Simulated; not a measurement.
# How long does PBE0 take for CH2Cl2FSi?

CH2Cl2FSi has 7 atoms, and is taken here with a charge of −1 and with spin multiplicity 1. A run at the PBE0/def2-TZVPD level (230 basis functions) took 2.8 s, on 2 threads of an Intel Xeon 6975P-C (Granite Rapids).

Neighbour distances: Si–Cl 2.04 to 2.05 Å, Si–F 1.61 Å, Si–C 1.82 Å, C–H 1.09 Å. Single point, computed with an electronic-structure code. Settings: def2-TZVPD (230 functions); no search from other starts. PBE0 took 2.8 s on 2 threads of an Intel Xeon 6975P-C (Granite Rapids). Result: energy −1348.75928 hartree.

Another geometry was used too. Neighbour distances: Si–Cl 1.94 to 1.97 Å, Si–F 1.60 Å, Si–C 1.72 Å, C–H 1.05 to 1.18 Å. The geometry need not be a minimum. Single point with forces, run with an electronic-structure code. Settings: x2c-TZVPPall (216 functions); unrestricted. RPBE took 7.5 s on 4 threads of an Intel Xeon Platinum 8124M. Result: energy −1352.72808 hartree.

The PBE0/def2-TZVPD run was launched with `dft run input.yaml --threads 2 --pin off --max-ram 4350MiB --events-out events.jsonl --progress --plain --runs-dir runs`.

Times are wall-clock times, each measured once on a host shared with other jobs, which makes it rough. The times of the program are those of a development build of December 2026. Unless noted, its times include a search for a lower state from other starts. The results hold for the settings shown, and need not be converged.
